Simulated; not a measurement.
PtI2 at 2 levels of theory: results, times and hardware

The system is a crystal of composition PtI2. A relaxation of cell and atoms at the r²SCAN+rVV10 level (12 atoms, 4×4×4 k mesh) finished in 5.1 min, on 4 threads of an Arm Neoverse V2. Every run below took under ten minutes.

Starting cell: 12 atoms, space group P2_1/c, edges of 6.727, 8.541 and 6.870 Å, angles of 90°, 104.8° and 90°, 31.80 Å³ per atom. Relaxation of cell and atoms, computed with an electronic-structure code. Settings: plane waves to 500 eV with PAW; a 4×4×4 k mesh; no spin polarisation. r²SCAN+rVV10 took 5.1 min on 4 threads of an Arm Neoverse V2. Result: relaxed volume 32.36 Å³/atom, gap 1.35 eV.

Starting cell: 12 atoms, space group P2_1/c, edges of 6.802, 8.917 and 7.024 Å, angles of 90°, 103.3° and 90°, 34.55 Å³ per atom. Relaxation of cell and atoms, run with an electronic-structure code. Settings: plane waves to 420 eV with PAW; a 4×4×4 k mesh; no spin polarisation. PBE took 3.3 min on 4 threads of an Arm Neoverse V1. Result: relaxed volume 38.31 Å³/atom, gap 1.25 eV.

The r²SCAN+rVV10 run was launched with:
    dft run input.yaml --threads 4 --pin off --max-ram 4608MiB --backend cpu --events-out ev --progress --plain --runs-dir out

Each time is the wall time of a single run on a host shared with other jobs, which makes it rough. The program was a development build of December 2026, and later builds may differ in speed. Gaps are read on the k mesh, which can miss the band edges. Results belong to these settings; their convergence is not shown here.
